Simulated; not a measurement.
The cost of calculations on C5H5BrCl2

C5H5BrCl2 (SMILES CC=C(Cl)C(Br)=CCl) has 13 atoms, and is taken here as neutral and with spin multiplicity 1. A run at the CCSD(T)/def2-SVP level (163 basis functions) took 68 s, on 4 threads of an Arm Neoverse V1.

Neighbour distances: C–Br 1.91 Å, C–Cl 1.73 to 1.75 Å, C–C 1.35 to 1.49 Å, C–H 1.09 to 1.10 Å. Single points, run with an electronic-structure code. Each one ran with 4 threads of an Arm Neoverse V1.

Method   Basis                       Energy (hartree)  Correlation energy (hartree)  Wall time  Notes
MP2      def2-TZVPP (357 functions)  −3685.17526       −1.47124                      19 s       24 frozen orbitals
CCSD(T)  def2-SVP (163 functions)    −3684.13321       −1.27540                      68 s       24 frozen orbitals

No cost ratio is given, since the runs differ in settings.

Another geometry was used too. Neighbour distances: C–Br 1.91 Å, C–Cl 1.71 to 1.74 Å, C–C 1.33 to 1.49 Å, C–H 1.08 to 1.09 Å. Single point, computed with an electronic-structure code. Settings: def2-SVP (163 functions); no search from other starts. r²SCAN-D4 took 2.6 s on 4 threads of an Arm Neoverse V1. Result: energy −3687.13306 hartree.

The CCSD(T)/def2-SVP run was launched with:
    dft run input.yaml --threads 4 --pin off --max-ram 7830MiB --events-out events.jsonl --progress --plain --runs-dir runs

Times are wall-clock times, each measured once on a shared host, where other jobs can slow it. The times of the program are those of a development build of December 2026. Unless noted, its times include a search for a lower state from other starts. The results hold for the settings shown, and need not be converged.
